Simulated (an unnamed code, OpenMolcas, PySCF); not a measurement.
What PBE and CCSDT(Q) cost for CH4S

CH4S has 6 atoms, and is taken here as neutral and with spin multiplicity 1. A run at the CCSDT(Q)/cc-pV(T+d)Z level (125 basis functions) took 16 s in the unnamed code, on one NVIDIA H100 GPU and 5 threads of an AMD EPYC 7R13 (Zen 3).

Neighbour distances: C–S 1.81 Å, S–H 1.34 Å, C–H 1.09 Å. Single points, computed with the unnamed code.

Method    Basis                        Energy (hartree)  Correlation energy (hartree)  HOMO–LUMO gap (eV)  Wall time  Hardware                                            Notes
BLYP      cc-pV(Q+d)Z (239 functions)  −438.71107        –                             –                   4.4 s      1 × NVIDIA H100 + 5 threads, AMD EPYC 7R13 (Zen 3)
PBE       cc-pV(Q+d)Z (239 functions)  −438.50726        –                             4.96                4.0 s      1 × NVIDIA H100 + 5 threads, AMD EPYC 7R13 (Zen 3)
r²SCAN    cc-pV(Q+d)Z (239 functions)  −438.68493        –                             –                   3.0 s      1 × NVIDIA H100 + 5 threads, AMD EPYC 7R13 (Zen 3)
HF        cc-pV(Q+d)Z (239 functions)  −437.76501        –                             –                   4.0 s      1 thread, AMD EPYC 7R13 (Zen 3)                     unrestricted
B3LYP     cc-pV(Q+d)Z (239 functions)  −438.76492        –                             –                   6.5 s      1 × NVIDIA H100 + 5 threads, AMD EPYC 7R13 (Zen 3)
PBE0      cc-pV(Q+d)Z (239 functions)  −438.54959        –                             7.08                4.3 s      1 × NVIDIA H100 + 5 threads, AMD EPYC 7R13 (Zen 3)
ωB97M-V   cc-pV(Q+d)Z (239 functions)  −438.68680        –                             10.80               3.1 s      1 × NVIDIA H100 + 5 threads, AMD EPYC 7R13 (Zen 3)
B2PLYP    cc-pV(Q+d)Z (239 functions)  −438.58024        –                             –                   3.0 s      1 × NVIDIA H100 + 5 threads, AMD EPYC 7R13 (Zen 3)  6 frozen orbitals
RPA@PBE   cc-pV(Q+d)Z (239 functions)  −438.43009        −0.68601                      –                   5.5 s      1 × NVIDIA H100 + 5 threads, AMD EPYC 7R13 (Zen 3)  6 frozen orbitals
CCSD(T)   cc-pV(Q+d)Z (239 functions)  −438.20283        −0.43781                      –                   4.5 s      1 × NVIDIA H100 + 5 threads, AMD EPYC 7R13 (Zen 3)  6 frozen orbitals
BCCD(T)   cc-pV(Q+d)Z (239 functions)  −438.20291        −0.43789                      –                   4.1 s      1 × NVIDIA H100 + 5 threads, AMD EPYC 7R13 (Zen 3)  6 frozen orbitals
CCSDT(Q)  cc-pV(T+d)Z (125 functions)  −438.17327        −0.41474                      –                   16 s       1 × NVIDIA H100 + 5 threads, AMD EPYC 7R13 (Zen 3)  6 frozen orbitals
CCSDTQ    cc-pV(D+d)Z (57 functions)   −438.06300        −0.33331                      –                   23 s       1 × NVIDIA H100 + 5 threads, AMD EPYC 7R13 (Zen 3)  6 frozen orbitals
full CI   STO-3G (18 functions)        −433.00522        –                             –                   1.1 s      1 thread, AMD EPYC 7R13 (Zen 3)                     6 frozen orbitals

No ratio to PBE/cc-pV(Q+d)Z is drawn for the higher levels, because of different hardware or settings or a GPU on a shared host.

Another geometry was used too. Neighbour distances: C–S 1.82 Å, S–H 1.33 Å, C–H 1.09 Å. Single points, run with PySCF 2.14.0.

Method      Basis                   Energy (hartree)  Correlation energy (hartree)  HOMO–LUMO gap (eV)  Dipole (D)  Hardware                   Notes
PBE         STO-3G (18 functions)   −433.55333        –                             7.35                0.99        1 thread, Arm Neoverse V1
r²SCAN      STO-3G (18 functions)   −433.76199        –                             8.06                1.01        1 thread, Arm Neoverse V1
HF          STO-3G (18 functions)   −432.89493        –                             19.46               0.99        1 thread, Arm Neoverse V2
PBE0        STO-3G (18 functions)   −433.62741        –                             10.37               1.04        1 thread, Arm Neoverse V1
B2PLYP      STO-3G (18 functions)   −433.55893        –                             –                   –           1 thread, Arm Neoverse V1  6 frozen orbitals
MP2         STO-3G (18 functions)   −432.97403        −0.07910                      –                   –           1 thread, Arm Neoverse V1  6 frozen orbitals
CISD        STO-3G (18 functions)   −432.99812        −0.10319                      –                   –           1 thread, Arm Neoverse V1  6 frozen orbitals
G₀W₀@SVWN5  cc-pVDZ (52 functions)  –                 –                             12.08               –           1 thread, Arm Neoverse V2
CCSD(T)     STO-3G (18 functions)   −433.00374        −0.10881                      –                   –           1 thread, Arm Neoverse V1  6 frozen orbitals
CCSDT       STO-3G (18 functions)   −433.00385        −0.10892                      –                   –           1 thread, Arm Neoverse V1  6 frozen orbitals

No ratio to PBE/STO-3G is drawn for the higher levels, because of different hardware or settings or a very short run. The GW gap is that between quasiparticle levels. CCSDT/STO-3G lies 0.11 millihartree below CCSD(T)/STO-3G.

Neighbour distances at the start: C–S 1.81 Å, S–H 1.34 Å, C–H 1.09 Å. Geometry optimisations, computed with the unnamed code.

Method     Basis                        Energy (hartree)  Correlation energy (hartree)  Dipole (D)  Wall time  Hardware                                                 Notes
PBE-D4     def2-TZVPP (129 functions)   −438.49815        –                             1.52        7.1 s      2 threads, Arm Neoverse V2
r²SCAN-D4  def2-TZVPP (129 functions)   −438.67314        –                             1.61        12 s       2 threads, Arm Neoverse V2
B3LYP-D4   def2-TZVPP (129 functions)   −438.75665        –                             1.54        8.8 s      2 threads, Arm Neoverse V2
B2PLYP     def2-TZVPP (129 functions)   −438.55946        –                             –           26 s       2 threads, Arm Neoverse V2                               6 frozen orbitals
MP2        def2-TZVPP (129 functions)   −438.11564        −0.36318                      –           45 s       2 threads, Intel Xeon at 2.5 GHz (Skylake/Cascade Lake)  6 frozen orbitals
CCSD(T)    cc-pV(T+d)Z (125 functions)  −438.17179        −0.41319                      –           71 s       4 threads, Arm Neoverse V2                               6 frozen orbitals

No ratio to PBE-D4/def2-TZVPP is drawn for the higher levels, because of different hardware or settings or possibly different numbers of steps.

Neighbour distances: C–S 1.81 Å, S–H 1.34 Å, C–H 1.09 Å. Single points, run with OpenMolcas 26.06. Each one ran with 1 thread of an Arm Neoverse V1.

Method   Basis                    Energy (hartree)  Correlation energy (hartree)  HOMO–LUMO gap (eV)  Dipole (D)  Notes
PBE      cc-pVTZ (120 functions)  −438.49786        –                             5.15                1.54        also forces
r²SCAN   cc-pVTZ (120 functions)  −438.67580        –                             5.85                1.61        also forces
HF       cc-pVTZ (120 functions)  −437.75640        –                             13.08               1.65        also forces
PBE0     cc-pVTZ (120 functions)  −438.54084        –                             7.32                1.58        also forces
B2PLYP   cc-pVTZ (120 functions)  −438.56314        –                             –                   –           6 frozen orbitals
MP2      cc-pVTZ (120 functions)  −438.11981        −0.36340                      –                   –           6 frozen orbitals
CISD     STO-3G (18 functions)    −432.99897        −0.10349                      –                   –           6 frozen orbitals
CCSD(T)  cc-pVTZ (120 functions)  −438.16882        −0.41241                      –                   –           6 frozen orbitals; Cholesky decomposition

The CCSDT(Q)/cc-pV(T+d)Z run was launched with:
    dft run in.yaml --threads 5 --pin off --events-out ev --progress --plain --max-ram 130560MiB --backend cuda --devices 0, --max-vram 75GiB

Times are wall-clock times, each measured once on a shared host, where other jobs can slow it. The unnamed code was a development build of December 2026, and later builds may differ in speed. Unless noted, its times include a search for a lower state from other starts. Results belong to these settings; their convergence is not shown here.
